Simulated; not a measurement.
# CHAlNSe at 2 levels of theory: results, times and hardware

CHAlNSe (SMILES [Al][N][CH][Se]) has 5 atoms, and is taken here as neutral and with spin multiplicity 2. A run at the r²SCAN-D4/def2-SVP level (83 basis functions) took 7.2 s, on 1 thread of an Arm Neoverse V1.

Neighbour distances: C–Se 1.83 Å, Al–N 1.74 Å, C–N 1.27 Å, C–H 1.10 Å. Single points, computed with an electronic-structure code. Settings: unrestricted. Each run used 1 thread of an Arm Neoverse V1.

| Method | Basis | Energy (hartree) | Wall time | Notes |
| --- | --- | --- | --- | --- |
| r²SCAN-D4 | def2-SVP (83 functions) | −2736.86920 | 7.2 s | no search from other starts |
| HF | STO-3G (38 functions) | −2704.23681 | 3.9 s |  |

No ratio is drawn from the two times, since the runs differ in settings. ⟨S²⟩ of the unrestricted determinant reaches 1.04, against 0.75 for a pure spin state.

The r²SCAN-D4/def2-SVP run was launched with `dft run input.yaml --threads 1 --pin off --max-ram 2610MiB --events-out events.jsonl --progress --plain --runs-dir runs`.

Each time is the wall time of a single run on a shared host, where other jobs can slow it. The times of the program are those of a development build of December 2026. Unless noted, its times include a search for a lower state from other starts. The results hold for the settings shown, and need not be converged.
